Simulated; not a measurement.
# ZrNH5O2F2 at 2 levels of theory: results, times and hardware

ZrNH5O2F2 has 11 atoms, and is taken here as neutral and with spin multiplicity 1. A geometry optimisation at the B3LYP-D4/def2-SVP level (126 basis functions) finished in 57 s, on 4 threads of an Arm Neoverse V2. Every run below took under a minute.

Neighbour distances at the start include: Zr–F 1.91 to 1.92 Å, Zr–O 1.92 Å, Zr–N 2.16 Å, O–H 0.96 to 0.99 Å. No bond of normal length joins ZrNH3OF2 and H2O, which come within 2.26 Å. Geometry optimisation, computed with an electronic-structure code. Settings: def2-SVP (126 functions); core potential. B3LYP-D4 took 57 s on 4 threads of an Arm Neoverse V2. Result: energy −454.95821 hartree, dipole 4.99 D.

Neighbour distances at the start include: Zr–F 1.91 to 1.93 Å, Zr–O 1.91 Å, Zr–N 2.16 Å, O–H 0.97 to 1.00 Å. No bond of normal length joins ZrNH3OF2 and H2O, which come within 2.26 Å. Geometry optimisation, run with an electronic-structure code. Settings: def2-SVP (126 functions); core potential. PBE-D4 took 17 s on 4 threads of an Arm Neoverse V1. Result: energy −454.53709 hartree, dipole 3.11 D.

The B3LYP-D4 run was launched with `dft run input.yaml --threads 4 --pin off --max-ram 5120MiB --backend cpu --events-out ev --progress --plain --runs-dir out`.

Each time is the wall time of a single run on a shared host, where other jobs can slow it. The times of the program are those of a development build of December 2026. Unless noted, its times include a search for a lower state from other starts. The results hold for the settings shown, and need not be converged.
